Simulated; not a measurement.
# SrSi47O95: results and run times by method

The system is a supercell of composition SrSi47O95 with a charge of +1 per cell. A run at the r²SCAN level (143 atoms, 1×1×1 k mesh) took 56 s, on 8 threads of an Intel Xeon Platinum 8488C (Sapphire Rapids). Every run below took under a minute.

Cell: 143 atoms, edges of 11.362, 14.372 and 14.189 Å, angles of 90°, 90° and 108.4°, 15.37 Å³ per atom. Single points with forces, computed with an electronic-structure code. Settings: a 1×1×1 k mesh; spin-polarised; total moment held. Hardware for each run: 8 threads of an Intel Xeon Platinum 8488C (Sapphire Rapids).

| Method | Basis | Gap (eV) | Largest force (eV/Å) | Net moment (μB) | Wall time | Notes |
| --- | --- | --- | --- | --- | --- | --- |
| PBE | PAW (an earlier set), 420 eV | 0.16 | 0.036 | 1.00 | 15 s | started from an earlier run |
| r²SCAN | PAW (an earlier set), 500 eV | 0.21 | 0.591 | 1.00 | 56 s |  |

No ratio is drawn from the two times, since the runs differ in settings.

The r²SCAN run was launched with `dft run input.yaml --threads 8 --pin off --max-ram 19783MiB --backend cpu --events-out ev --progress --plain --runs-dir out`.

Times are wall-clock times, each measured once on a host shared with other jobs, which makes it rough. The times of the program are those of a development build of December 2026. With spin, its times can include a search for a lower state. Gaps lie between the cell's highest filled and lowest empty level on the k mesh. Results belong to these settings; their convergence is not shown here.
